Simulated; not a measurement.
# How long does CCSD(T) take for CH8NOSi?

CH8NOSi has 12 atoms, and is taken here as neutral and with spin multiplicity 2. A run at the CCSD(T)/def2-TZVPP level (247 basis functions) took 92 s, on 8 threads of an AMD EPYC 9R45 (Zen 5).

Neighbour distances include: Si–N 1.74 Å, C–O 1.39 Å, Si–H 1.48 to 1.49 Å, O–H 1.16 Å. The geometry comes from a search for a transition state. Single points, computed with an electronic-structure code. Settings: unrestricted. Hardware for each run: 8 threads of an AMD EPYC 9R45 (Zen 5).

| Method | Basis | Energy (hartree) | Correlation energy (hartree) | Wall time | Notes |
| --- | --- | --- | --- | --- | --- |
| LDA | def2-TZVPP (247 functions) | −459.82293 | – | 0.70 s |  |
| PBE-D4 | def2-TZVPP (247 functions) | −462.04115 | – | 1.2 s |  |
| B97M-V | def2-TZVPP (247 functions) | −462.27937 | – | 2.9 s |  |
| r²SCAN-D4 | def2-TZVPP (247 functions) | −462.27323 | – | 1.9 s |  |
| HF | STO-3G (32 functions) | −455.14331 | – | 0.15 s |  |
| B3LYP-D4 | def2-TZVPP (247 functions) | −462.43294 | – | 1.4 s |  |
| PBE0-D4 | def2-TZVPP (247 functions) | −462.07034 | – | 1.6 s |  |
| ωB97M-V | def2-TZVPP (247 functions) | −462.27284 | – | 4.1 s |  |
| PBE-QIDH | def2-TZVPP (247 functions) | −461.94689 | – | 2.6 s | 8 frozen orbitals |
| MP2 | def2-QZVPP (481 functions) | −461.59504 | −0.81724 | 20 s | 8 frozen orbitals |
| RPA@PBE | def2-TZVPP (247 functions) | −462.01419 | −1.32570 | 2.3 s | 8 frozen orbitals |
| CCSD(T) | def2-TZVPP (247 functions) | −461.60562 | −0.84551 | 92 s | 8 frozen orbitals |

No ratio to PBE-D4/def2-TZVPP is drawn for the higher levels, because of different settings or searches for a lower state.

The CCSD(T)/def2-TZVPP run was launched with `dft run in.yaml --threads 8 --pin off --events-out ev --progress --plain --max-ram 19148MiB`.

Each time is the wall time of a single run on a shared host, where other jobs can slow it. The times of the program are those of a development build of December 2026. Unless noted, its times include a search for a lower state from other starts. The results hold for the settings shown, and need not be converged.
